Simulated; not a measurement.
# Cr2B2: results and run times by method

Cr2B2 has 4 atoms, and is taken here with a charge of +1 and with spin multiplicity 2. A run at the PBE0-D4/def2-TZVP level (152 basis functions) needed 15 s, on 4 threads of an Arm Neoverse V1, building on an earlier run.

Neighbour distances: Cr–Cr 1.86 Å, Cr–B 1.96 Å, B–B 1.60 Å. Single points, run with an electronic-structure code. Settings: def2-TZVP (152 functions); unrestricted; no search from other starts; started from an earlier run. Hardware for each run: 4 threads of an Arm Neoverse V1.

| Method | Energy (hartree) | Wall time |
| --- | --- | --- |
| PBE-D4 | −2137.69845 | 5.5 s |
| r²SCAN-D4 | −2138.11223 | 23 s |
| PBE0-D4 | −2137.65149 | 15 s |

No ratio to PBE-D4 is drawn for r²SCAN-D4 or PBE0-D4, because of a start from an earlier run. ⟨S²⟩ of the unrestricted determinant reaches 3.56, against 0.75 for a pure spin state.

The PBE0-D4 run was launched with `dft run in.yaml --threads 4 --pin off --events-out ev --progress --plain --max-ram 3916MiB`.

Times are wall-clock times, each measured once on a shared host, where other jobs can slow it. The program was a development build of December 2026, and later builds may differ in speed. Results belong to these settings; their convergence is not shown here.
